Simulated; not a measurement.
# How long does r²SCAN take for C6H9F2?

C6H9F2 (SMILES C=C[CH+]CCC(F)F) has 17 atoms, and is taken here with a charge of +1 and with spin multiplicity 1. A run at the r²SCAN-D4/def2-SVP level (157 basis functions) needed 2.1 s, on 4 threads of an Arm Neoverse V1.

Neighbour distances: C–F 1.34 to 1.35 Å, C–C 1.36 to 1.54 Å, C–H 1.08 to 1.11 Å. Single points, computed with an electronic-structure code. Each run used 4 threads of an Arm Neoverse V1.

| Method | Basis | Energy (hartree) | Wall time | Notes |
| --- | --- | --- | --- | --- |
| r²SCAN-D4 | def2-SVP (157 functions) | −432.85387 | 2.1 s | no search from other starts |
| HF | STO-3G (49 functions) | −425.46984 | 0.22 s |  |

No ratio is drawn from the two times, since the runs differ in settings.

The r²SCAN-D4/def2-SVP run was launched with `dft run input.yaml --threads 4 --pin off --max-ram 7830MiB --events-out events.jsonl --progress --plain --runs-dir runs`.

Each time is the wall time of a single run on a shared host, where other jobs can slow it. The times of the program are those of a development build of December 2026. Unless noted, its times include a search for a lower state from other starts. Results belong to these settings; their convergence is not shown here.
